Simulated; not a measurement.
# Timings for C6H4S4: PBE, CCSD(T) and more

C6H4S4 (SMILES C1=CSC(=C2SC=CS2)S1) has 14 atoms, and is taken here as neutral and with spin multiplicity 1. A run at the CCSD(T)/def2-SVP level (176 basis functions) took 74 s, on 4 threads of an Arm Neoverse V2, building on an earlier run.

Neighbour distances: C–S 1.74 to 1.77 Å, C–C 1.34 to 1.35 Å, C–H 1.09 Å. Single points, run with an electronic-structure code. Settings: no search from other starts; started from an earlier run. Each run used 4 threads of an Arm Neoverse V2.

| Method | Basis | Energy (hartree) | Correlation energy (hartree) | HOMO–LUMO gap (eV) | Wall time | Notes |
| --- | --- | --- | --- | --- | --- | --- |
| PBE-D4 | def2-SVP (176 functions) | −1822.15221 | – | 2.17 | 2.4 s |  |
| r²SCAN-D4 | def2-TZVP (358 functions) | −1823.67257 | – | 2.23 | 12 s |  |
| HF | STO-3G (70 functions) | −1799.43952 | – | 12.49 | 0.45 s |  |
| PBE0-D4 | def2-SVP (176 functions) | −1822.28664 | – | 4.06 | 3.4 s |  |
| ωB97M-V | def2-TZVP (358 functions) | −1823.73685 | – | 7.80 | 27 s |  |
| B2PLYP | def2-TZVP (358 functions) | −1823.18457 | – | – | 52 s | 26 frozen orbitals; also forces |
| RPA@PBE | def2-SVP (176 functions) | −1820.84667 | −2.04281 | – | 4.7 s | 26 frozen orbitals |
| CCSD(T) | def2-SVP (176 functions) | −1820.31705 | −1.42651 | – | 74 s | 26 frozen orbitals |

No ratio to PBE-D4/def2-SVP is drawn for the higher levels, because of different settings or a start from an earlier run.

The CCSD(T)/def2-SVP run was launched with `dft run in.yaml --threads 4 --pin off --events-out ev --progress --plain --max-ram 8704MiB`.

Each time is the wall time of a single run on a shared host, where other jobs can slow it. The program was a development build of December 2026, and later builds may differ in speed. Results belong to these settings; their convergence is not shown here.
